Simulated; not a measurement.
Ba4O5 at 6 levels of theory: results, times and hardware

Ba4O5 has 9 atoms, and is taken here as neutral and with spin multiplicity 1. A run at the MP2/def2-TZVP level (315 basis functions) needed 18 s, on 4 threads of an Arm Neoverse V1, building on an earlier run. Every run below took under a minute.

Neighbour distances: Ba–Ba 3.68 to 4.66 Å, Ba–O 2.31 to 2.69 Å, O–O 1.51 Å. Single points, run with an electronic-structure code. Settings: def2-TZVP (315 functions); no search from other starts; core potential; started from an earlier run. Hardware for each run: 4 threads of an Arm Neoverse V1.

Method      Energy (hartree)  Correlation energy (hartree)  HOMO–LUMO gap (eV)  Dipole (D)  Wall time  Notes
PBE-D4      −478.19258        –                             0.43                7.14        12 s       also forces
r²SCAN-D4   −478.33715        –                             0.54                –           19 s
LC-ωPBE     −478.30322        –                             3.00                –           14 s
PBE0-D4     −478.05842        –                             1.06                –           23 s
r²SCANh-D4  −478.25685        –                             0.78                –           21 s
MP2         −477.00995        −1.94330                      –                   –           18 s       5 frozen orbitals

No ratio to PBE-D4 is drawn for the higher levels, since the runs differ in settings.

The MP2 run was launched with:
    dft run in.yaml --threads 4 --pin off --events-out ev --progress --plain --max-ram 4787MiB

Each time is the wall time of a single run on a host shared with other jobs, which makes it rough. The program was a development build of December 2026, and later builds may differ in speed. The results hold for the settings shown, and need not be converged.
